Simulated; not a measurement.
# Timings for GeH3I: r²SCAN, CCSD(T) and more

GeH3I (SMILES [GeH2-][IH+]) has 5 atoms, and is taken here as neutral and with spin multiplicity 1. A run at the CCSD(T)/def2-TZVPP level (140 basis functions) finished in 55 s, on 2 threads of an Arm Neoverse N1. Every run below took under a minute.

Neighbour distances: Ge–I 2.95 Å, I–H 1.62 Å, Ge–H 1.60 Å. Single points, computed with an electronic-structure code. Settings: core potential. Each one ran with 2 threads of an Arm Neoverse N1.
- PBE0 (def2-TZVPD, 140 functions; also forces): 5.1 s; energy −2376.21092 hartree, HOMO–LUMO gap 4.49 eV, dipole 2.38 D
- CCSD(T) (def2-TZVPP, 140 functions; 13 frozen orbitals): 55 s; energy −2374.48997 hartree, correlation energy −0.76975 hartree

No ratio is drawn from the two times, since the runs differ in settings.

Another geometry was used too. Neighbour distances: Ge–I 2.95 Å, I–H 1.59 Å, Ge–H 1.63 to 1.67 Å. Single point, computed with an electronic-structure code. Settings: def2-SVP (73 functions); no search from other starts; core potential. r²SCAN-D4 took 1.7 s on 2 threads of an Arm Neoverse N1. Result: energy −2376.29026 hartree.

The CCSD(T)/def2-TZVPP run was launched with `dft run input.yaml --threads 2 --pin off --max-ram 4350MiB --events-out events.jsonl --progress --plain --runs-dir runs`.

Each time is the wall time of a single run on a shared host, where other jobs can slow it. The program was a development build of December 2026, and later builds may differ in speed. Unless noted, its times include a search for a lower state from other starts. The results hold for the settings shown, and need not be converged.
